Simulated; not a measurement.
# How long does CCSD(T) take for C2H2O3?

C2H2O3 (SMILES O=CO.[C-]#[O+]) has 7 atoms, and is taken here as neutral and with spin multiplicity 1. A run at the CCSD(T)/def2-TZVPPD level (228 basis functions) finished in 1.7 min, on 4 threads of an Arm Neoverse V1. Every run below took under five minutes.

Neighbour distances: C–O 1.12 to 1.33 Å, O–H 0.97 Å, C–H 1.10 Å. No bond of normal length joins CO and CH2O2, which come within 2.91 Å. Single points, run with an electronic-structure code. Hardware for each run: 4 threads of an Arm Neoverse V1.

| Method | Basis | Energy (hartree) | Correlation energy (hartree) | HOMO–LUMO gap (eV) | Wall time | Notes |
| --- | --- | --- | --- | --- | --- | --- |
| PBE-D4 | def2-TZVPPD (228 functions) | −302.88762 | – | – | 1.4 s |  |
| revPBE-D4 | def2-TZVPPD (228 functions) | −303.13742 | – | – | 1.4 s |  |
| B97M-V | def2-TZVPPD (228 functions) | −303.14458 | – | – | 5.5 s |  |
| r²SCAN-D4 | def2-TZVPPD (228 functions) | −303.05518 | – | – | 4.0 s |  |
| HF | STO-3G (27 functions) | −297.43872 | – | – | 0.10 s |  |
| B3LYP-D4 | def2-TZVPPD (228 functions) | −303.22041 | – | – | 2.2 s |  |
| PBE0-D4 | def2-TZVPPD (228 functions) | −302.87875 | – | 8.06 | 2.1 s |  |
| ωB97M-V | def2-TZVPPD (228 functions) | −303.13329 | – | – | 6.0 s |  |
| B2PLYP | def2-TZVPPD (228 functions) | −303.01378 | – | – | 4.0 s | 5 frozen orbitals |
| MP2 | def2-QZVPPD (390 functions) | −302.70796 | −1.05690 | – | 12 s | 5 frozen orbitals |
| CCSD(T) | def2-TZVPPD (228 functions) | −302.67566 | −1.03721 | – | 1.7 min | 5 frozen orbitals |

At the same numerical settings on the same kind of machine, ωB97M-V/def2-TZVPPD took about 4.3 times as long as PBE-D4/def2-TZVPPD, B2PLYP/def2-TZVPPD about 2.9 times and CCSD(T)/def2-TZVPPD about 72 times. No ratio to PBE-D4/def2-TZVPPD is drawn for MP2/def2-QZVPPD, since the runs differ in settings.

The CCSD(T)/def2-TZVPPD run was launched with `dft run in.yaml --threads 4 --pin off --events-out ev --progress --plain --max-ram 9574MiB`.

Times are wall-clock times, each measured once on a host shared with other jobs, which makes it rough. The program was a development build of December 2026, and later builds may differ in speed. Unless noted, its times include a search for a lower state from other starts. Results belong to these settings; their convergence is not shown here.
